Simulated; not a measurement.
# The cost of calculations on Ge2H6Se

Ge2H6Se (SMILES [GeH3][Se][GeH3]) has 9 atoms, and is taken here as neutral and with spin multiplicity 1. A run at the CCSD(T)/def2-TZVPP level (228 basis functions) finished in 3.1 min, on 4 threads of an Arm Neoverse V2.

Neighbour distances: Ge–Se 2.35 Å, Ge–H 1.53 to 1.54 Å. Single points, run with an electronic-structure code. Hardware for each run: 4 threads of an Arm Neoverse V2.

| Method | Basis | Energy (hartree) | Correlation energy (hartree) | HOMO–LUMO gap (eV) | Dipole (D) | Wall time | Notes |
| --- | --- | --- | --- | --- | --- | --- | --- |
| LDA | def2-TZVPP (228 functions) | −6549.40574 | – | 4.36 | – | 1.1 s |  |
| revPBE-D4 | def2-TZVPP (228 functions) | −6558.69909 | – | 4.62 | – | 1.7 s |  |
| B97M-V | def2-TZVPP (228 functions) | −6557.99343 | – | 5.20 | – | 8.0 s |  |
| r²SCAN-D4 | def2-TZVPP (228 functions) | −6559.17403 | – | 5.11 | 1.14 | 4.4 s | also forces |
| HSE06-D4 | def2-TZVPP (228 functions) | −6558.40046 | – | 5.76 | – | 3.8 s |  |
| PBE0-D4 | def2-TZVPP (228 functions) | −6558.39750 | – | 6.52 | – | 3.2 s |  |
| r²SCAN0-D4 | def2-TZVPP (228 functions) | −6559.13120 | – | 6.86 | – | 5.5 s |  |
| PBE-QIDH | def2-TZVPP (228 functions) | −6557.42208 | – | – | – | 5.5 s | 27 frozen orbitals |
| MP2 | def2-QZVPP (447 functions) | −6555.87608 | −1.63159 | – | – | 23 s | 27 frozen orbitals |
| RPA@PBE | def2-TZVPP (228 functions) | −6555.31810 | −1.28235 | – | – | 3.8 s | 27 frozen orbitals |
| CCSD(T) | def2-TZVPP (228 functions) | −6554.97037 | −0.85768 | – | – | 3.1 min | 27 frozen orbitals |

On like hardware and at like settings, PBE-QIDH/def2-TZVPP took about 5.2 times as long as LDA/def2-TZVPP, RPA@PBE/def2-TZVPP about 3.6 times and CCSD(T)/def2-TZVPP about 180 times. No ratio to LDA/def2-TZVPP is drawn for r²SCAN-D4/def2-TZVPP or MP2/def2-QZVPP, since the runs differ in settings.

The CCSD(T)/def2-TZVPP run was launched with `dft run in.yaml --threads 4 --pin off --events-out ev --progress --plain --max-ram 10444MiB`.

Each time is the wall time of a single run on a host shared with other jobs, which makes it rough. The times of the program are those of a development build of December 2026. Unless noted, its times include a search for a lower state from other starts. Results belong to these settings; their convergence is not shown here.
